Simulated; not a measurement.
# What PBE and PBE0 cost for C10H8F2Mn

C10H8F2Mn has 21 atoms, and is taken here with a charge of −1 and with spin multiplicity 5, which need not be its ground state. A run at the PBE0-D4/def2-TZVP level (465 basis functions) needed 2.6 min, on 8 threads of an Arm Neoverse N1.

Neighbour distances: Mn–C 2.27 to 2.51 Å, C–F 1.34 Å, C–C 1.41 to 1.43 Å, C–H 1.09 Å. Single points, run with an electronic-structure code. Settings: def2-TZVP (465 functions); unrestricted; no search from other starts. Each one ran with 8 threads of an Arm Neoverse N1.

| Method | Energy (hartree) | Wall time | Notes |
| --- | --- | --- | --- |
| PBE-D4 | −1735.91639 | 27 s | started from an earlier run |
| r²SCAN-D4 | −1736.49033 | 52 s | started from an earlier run |
| PBE0-D4 | −1735.95402 | 2.6 min |  |

No ratio to PBE-D4 is drawn for r²SCAN-D4 or PBE0-D4, because of different settings or a start from an earlier run. The highest filled level lies above zero in at least one run, where the extra charge is then held only by the finite basis. ⟨S²⟩ of the unrestricted determinant reaches 6.16, against 6.00 for a pure spin state.

The PBE0-D4 run was launched with `dft run in.yaml --threads 8 --pin off --events-out ev --progress --plain --max-ram 19148MiB`.

Each time is the wall time of a single run on a host shared with other jobs, which makes it rough. The times of the program are those of a development build of December 2026. Results belong to these settings; their convergence is not shown here.
